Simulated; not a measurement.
# The cost of calculations on LiNH2S2O

LiNH2S2O has 7 atoms, and is taken here as neutral and with spin multiplicity 3, which need not be its ground state. A run at the PBE0/def2-TZVPD level (204 basis functions) took 24 s, on 2 threads of an Arm Neoverse V1. Every run below took under a minute.

Neighbour distances include: S–S 2.06 Å, S–O 1.56 Å, N–S 1.70 Å, Li–S 2.33 to 2.54 Å. Single point, run with an electronic-structure code. Settings: def2-TZVPD (204 functions); unrestricted. PBE0 took 24 s on 2 threads of an Arm Neoverse V1. Result: energy −934.65454 hartree.

Another geometry was used too. Neighbour distances include: S–S 1.97 Å, S–O 1.52 Å, N–S 1.70 Å, Li–S 2.36 to 2.51 Å. Single point, run with an electronic-structure code. Settings: def2-SVP (83 functions); unrestricted; no search from other starts. r²SCAN-D4 took 4.2 s on 2 threads of an Arm Neoverse V1. Result: energy −934.47797 hartree.

The PBE0/def2-TZVPD run was launched with `dft run input.yaml --threads 2 --pin off --max-ram 4350MiB --events-out events.jsonl --progress --plain --runs-dir runs`.

Each time is the wall time of a single run on a host shared with other jobs, which makes it rough. The times of the program are those of a development build of December 2026. Unless noted, its times include a search for a lower state from other starts. Results belong to these settings; their convergence is not shown here.
